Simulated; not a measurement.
# The cost of calculations on Hg2S2

Hg2S2 has 4 atoms, and is taken here as neutral and with spin multiplicity 1. A run at the CCSD(T)/def2-TZVP level (160 basis functions) finished in 23 s, on 4 threads of an Arm Neoverse V2, building on an earlier run.

Neighbour distances: Hg–Hg 2.89 Å, Hg–S 2.52 Å. Single points, computed with an electronic-structure code. Settings: def2-TZVP (160 functions); no search from other starts; core potential; started from an earlier run. Each one ran with 4 threads of an Arm Neoverse V2.

| Method | Energy (hartree) | Correlation energy (hartree) | HOMO–LUMO gap (eV) | Wall time | Notes |
| --- | --- | --- | --- | --- | --- |
| LDA | −1100.23668 | – | 0.86 | 0.85 s |  |
| PBE-D4 | −1103.13272 | – | 0.95 | 1.5 s |  |
| B97M-V | −1103.16259 | – | 1.23 | 7.0 s |  |
| r²SCAN-D4 | −1103.46864 | – | 1.20 | 4.2 s |  |
| PBE0-D4 | −1103.10297 | – | 2.71 | 2.0 s |  |
| r²SCANh-D4 | −1103.41378 | – | 1.87 | 4.1 s |  |
| PBE-QIDH | −1102.54993 | – | – | 3.9 s | 10 frozen orbitals |
| RPA@PBE | −1101.72854 | −1.71333 | – | 3.4 s | 10 frozen orbitals |
| CCSD(T) | −1101.34754 | −1.24441 | – | 23 s | 10 frozen orbitals |

No ratio to PBE-D4 is drawn for the higher levels, because of a start from an earlier run.

The CCSD(T) run was launched with `dft run in.yaml --threads 4 --pin off --events-out ev --progress --plain --max-ram 3916MiB`.

Times are wall-clock times, each measured once on a host shared with other jobs, which makes it rough. The times of the program are those of a development build of December 2026. Results belong to these settings; their convergence is not shown here.
